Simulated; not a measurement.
# What PBE and r²SCAN cost for SrMg3

The system is a crystal of composition SrMg3. A relaxation of cell and atoms at the r²SCAN level (4 atoms, 10×10×10 k mesh) took 76 s, on 1 thread of an Arm Neoverse V2. Every run below took under five minutes.

Starting cell: 4 atoms, space group Pm-3m, edges of 4.943 Å, angles of 90°, 30.18 Å³ per atom. Relaxations of cell and atoms, run with an electronic-structure code. Settings: a 10×10×10 k mesh; no spin polarisation.

| Method | Basis | Relaxed volume (Å³/atom) | Gap (eV) | Wall time | Hardware | Notes |
| --- | --- | --- | --- | --- | --- | --- |
| PBE | PAW, 420 eV | 30.28 | none | 12 s | 1 thread, Intel Xeon Platinum 8581C (Emerald Rapids) |  |
| r²SCAN | PAW, 500 eV | 30.23 | none | 76 s | 1 thread, Arm Neoverse V2 | also fields on a grid |

No cost ratio is given, since the runs differ in hardware and settings.

The r²SCAN run was launched with `dft run input.yaml --threads 1 --pin off --max-ram 3072MiB --backend cpu --events-out ev --progress --plain --runs-dir out`.

Each time is the wall time of a single run on a shared host, where other jobs can slow it. The program was a development build of December 2026, and later builds may differ in speed. Results belong to these settings; their convergence is not shown here.
